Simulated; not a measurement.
# How long does CCSD(T) take for MgAlH2OF?

MgAlH2OF has 6 atoms, and is taken here as neutral and with spin multiplicity 1. A run at the CCSD(T)/def2-TZVPP level (164 basis functions) finished in 47 s, on 2 threads of an Arm Neoverse V2. Every run below took under a minute.

Neighbour distances include: Mg–Al 2.71 Å, Mg–F 2.02 Å, Mg–O 1.91 Å, O–F 1.49 Å. Single points, computed with an electronic-structure code. Settings: def2-TZVPP (164 functions). Hardware for each run: 2 threads of an Arm Neoverse V2.
- PBE-D4: 1.4 s; energy −618.33274 hartree
- r²SCAN-D4: 3.5 s; energy −618.62683 hartree
- B3LYP-D4: 2.0 s; energy −618.81375 hartree
- PBE0-D4: 1.8 s; energy −618.36283 hartree, HOMO–LUMO gap 4.38 eV
- ωB97M-V: 7.5 s; energy −618.68123 hartree
- CCSD(T) (8 frozen orbitals): 47 s; energy −617.78707 hartree, correlation energy −0.81526 hartree

At the same numerical settings on the same kind of machine, r²SCAN-D4 took about 2.6 times as long as PBE-D4, ωB97M-V about 5.6 times and CCSD(T) about 35 times.

The CCSD(T) run was launched with `dft run in.yaml --threads 2 --pin off --events-out ev --progress --plain --max-ram 4352MiB`.

Times are wall-clock times, each measured once on a shared host, where other jobs can slow it. The times of the program are those of a development build of December 2026. Unless noted, its times include a search for a lower state from other starts. Results belong to these settings; their convergence is not shown here.
